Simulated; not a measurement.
# CH2AlClF at 6 levels of theory: results, times and hardware

CH2AlClF has 6 atoms, and is taken here with a charge of +1 and with spin multiplicity 1. A run at the CCSD(T)/def2-TZVPP level (174 basis functions) took 20 s, on 2 threads of an Intel Xeon Platinum 8488C (Sapphire Rapids).

Neighbour distances include: Al–Cl 2.21 Å, C–Cl 1.93 Å, Al–F 1.60 Å, Al–C 1.89 Å. Single points, computed with an electronic-structure code. Settings: def2-TZVPP (174 functions). Each run used 2 threads of an Intel Xeon Platinum 8488C (Sapphire Rapids).

| Method | Energy (hartree) | Correlation energy (hartree) | HOMO–LUMO gap (eV) | Wall time | Notes |
| --- | --- | --- | --- | --- | --- |
| PBE-D4 | −841.16874 | – | – | 1.1 s |  |
| r²SCAN-D4 | −841.51662 | – | – | 2.3 s |  |
| B3LYP-D4 | −841.67767 | – | – | 1.8 s |  |
| PBE0-D4 | −841.22905 | – | 7.18 | 1.8 s |  |
| ωB97M-V | −841.55766 | – | – | 4.7 s |  |
| CCSD(T) | −840.47819 | −0.71473 | – | 20 s | 12 frozen orbitals |

With matching settings and hardware, r²SCAN-D4 took about 2.1 times as long as PBE-D4, ωB97M-V about 4.2 times and CCSD(T) about 18 times.

The CCSD(T) run was launched with `dft run in.yaml --threads 2 --pin off --events-out ev --progress --plain --max-ram 4352MiB`.

Each time is the wall time of a single run on a host shared with other jobs, which makes it rough. The times of the program are those of a development build of December 2026. Unless noted, its times include a search for a lower state from other starts. Results belong to these settings; their convergence is not shown here.
